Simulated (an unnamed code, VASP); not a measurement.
# How long does HSE06 take for FeIBr?

The system is a slab of composition FeIBr. A run at the HSE06 level (3 atoms, 6×6×1 k mesh) finished in 76 s in the unnamed code, on 4 threads of an AMD EPYC 9R45 (Zen 5).

Cell: 3 atoms, edges of 3.648, 3.648 and 30.505 Å, angles of 90°, 90° and 120°. Single points with forces, stress and bands on a path, run with the unnamed code. Settings: no spin polarisation. Each one ran with 4 threads of an AMD EPYC 9R45 (Zen 5).

| Method | Basis | k mesh | Gap (eV) | Largest force (eV/Å) | Wall time | Notes |
| --- | --- | --- | --- | --- | --- | --- |
| PBE | PAW, 420 eV | 12×12×1 | 0.19 | 0.388 | 2.7 s |  |
| r²SCAN | PAW, 500 eV | 12×12×1 | 0.66 | 0.001 | 5.2 s | also fields on a grid |
| HSE06 | PAW, 420 eV | 6×6×1 | 2.11 | 0.933 | 76 s |  |
| PBE0 | PAW, 420 eV | 6×6×1 | 2.86 | 0.954 | 76 s |  |

No ratio to PBE is drawn for r²SCAN, HSE06 or PBE0, since the runs differ in settings.

The starting cell is the same as above. Relaxation of the atoms and part of the cell, run with the unnamed code. Settings: plane waves to 420 eV with PAW; a 6×6×1 k mesh; no spin polarisation. HSE06 took 4.8 min on 4 threads of an AMD EPYC 9R45 (Zen 5). Result: gap 2.21 eV.

Another structure of this composition: 3 atoms, edges of 3.734, 3.734 and 30.040 Å, angles of 90°, 90° and 120°. Single points with forces, stress and fields on a grid, computed with VASP 6.6.1. Settings: plane waves to 520 eV with PAW (Br, Fe, I); no spin polarisation.

| Method | k mesh | Gap (eV) | Largest force (eV/Å) |
| --- | --- | --- | --- |
| PBE | 12×12×1 | 0.68 | 0.416 |
| r²SCAN | 12×12×1 | 1.47 | 0.017 |
| HSE06 | 6×6×1 | 3.76 | 0.332 |

From PBE to r²SCAN the gap goes from 0.68 to 1.47 eV.

Another structure of this composition, at the start: 3 atoms, edges of 3.643, 3.643 and 30.505 Å, angles of 90°, 90° and 120°. Relaxations of the atoms and part of the cell, run with the unnamed code. Settings: a 12×12×1 k mesh; no spin polarisation. Each run used 4 threads of an AMD EPYC 9R45 (Zen 5).

| Method | Basis | Gap (eV) | Wall time |
| --- | --- | --- | --- |
| PBEsol | PAW, 420 eV | 0.21 | 8.1 s |
| r²SCAN | PAW, 500 eV | 0.66 | 19 s |

No ratio is drawn from the two times, since the runs differ in settings.

The HSE06 (unnamed code, single point) run was launched with `dft run input.yaml --threads 4 --pin off --max-ram 5529MiB --backend cpu --events-out ev --progress --plain --runs-dir out`.

Each time is the wall time of a single run on a host shared with other jobs, which makes it rough. The times of the unnamed code are those of a development build of December 2026. Gaps lie between the cell's highest filled and lowest empty level on the k mesh. The results hold for the settings shown, and need not be converged.
